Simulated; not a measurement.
# CP: results and run times by method

CP has 2 atoms, and is taken here as neutral and with spin multiplicity 4, which need not be its ground state. A run at the B2PLYP/def2-QZVPP level (127 basis functions) needed 9.5 s, on 1 thread of an Arm Neoverse V1. Every run below took under a minute.

Neighbour distances: C–P 1.55 Å. Single points, computed with an electronic-structure code.

| Method | Basis | Energy (hartree) | Correlation energy (hartree) | Wall time | Hardware | Notes |
| --- | --- | --- | --- | --- | --- | --- |
| BLYP | def2-QZVPP (127 functions) | −379.20580 | – | 14 s | 1 thread, Arm Neoverse V1 | unrestricted |
| PBE | def2-QZVPP (127 functions) | −379.00312 | – | 13 s | 1 thread, Arm Neoverse V1 | unrestricted |
| B97M-V | def2-QZVPP (127 functions) | −379.12034 | – | 27 s | 1 thread, Arm Neoverse V1 | unrestricted |
| r²SCAN | def2-QZVPP (127 functions) | −379.16620 | – | 13 s | 1 thread, Arm Neoverse V1 | unrestricted |
| HF | def2-QZVPP (127 functions) | −378.42830 | – | 4.5 s | 1 thread, Arm Neoverse V1 | unrestricted |
| B3LYP | def2-QZVPP (127 functions) | −379.22840 | – | 11 s | 1 thread, Arm Neoverse V1 | unrestricted |
| PBE0 | def2-QZVPP (127 functions) | −379.03234 | – | 3.0 s | 1 thread, Arm Neoverse V1 | unrestricted |
| ωB97M-V | def2-QZVPP (127 functions) | −379.16983 | – | 31 s | 1 thread, Arm Neoverse V1 | unrestricted |
| B2PLYP | def2-QZVPP (127 functions) | −379.05579 | – | 9.5 s | 1 thread, Arm Neoverse V1 | 6 frozen orbitals; unrestricted |
| RPA@PBE | 6-31G (22 functions) | −378.47154 | −0.17914 | 2.2 s | 1 thread, AMD EPYC 7B13 (Zen 3) | 6 frozen orbitals; unrestricted |
| MRCISD+Q(3,5) | 6-31G (22 functions) | −378.43795 | – | 1.7 s | 1 thread, AMD EPYC 7B13 (Zen 3) | frozen core; restricted open-shell |
| CCSD(T) | 6-31G (22 functions) | −378.43391 | −0.11662 | 1.9 s | 1 thread, AMD EPYC 7B13 (Zen 3) | 6 frozen orbitals; unrestricted; also forces |
| full CI | 6-31G (22 functions) | −378.43992 | – | 13 s | 1 thread, AMD EPYC 7B13 (Zen 3) | 6 frozen orbitals; restricted open-shell |

No ratio to PBE/def2-QZVPP is drawn for the higher levels, because of different hardware or settings or searches for a lower state. ⟨S²⟩ of the unrestricted determinant reaches 4.11, against 3.75 for a pure spin state. The T1 diagnostic reaches 0.067, so coupled cluster is less dependable here than usual.

The B2PLYP/def2-QZVPP run was launched with `dft run in.yaml --threads 1 --pin off --events-out ev --progress --plain --max-ram 2393MiB`.

Times are wall-clock times, each measured once on a host shared with other jobs, which makes it rough. The program was a development build of December 2026, and later builds may differ in speed. Unless noted, its times include a search for a lower state from other starts. Results belong to these settings; their convergence is not shown here.
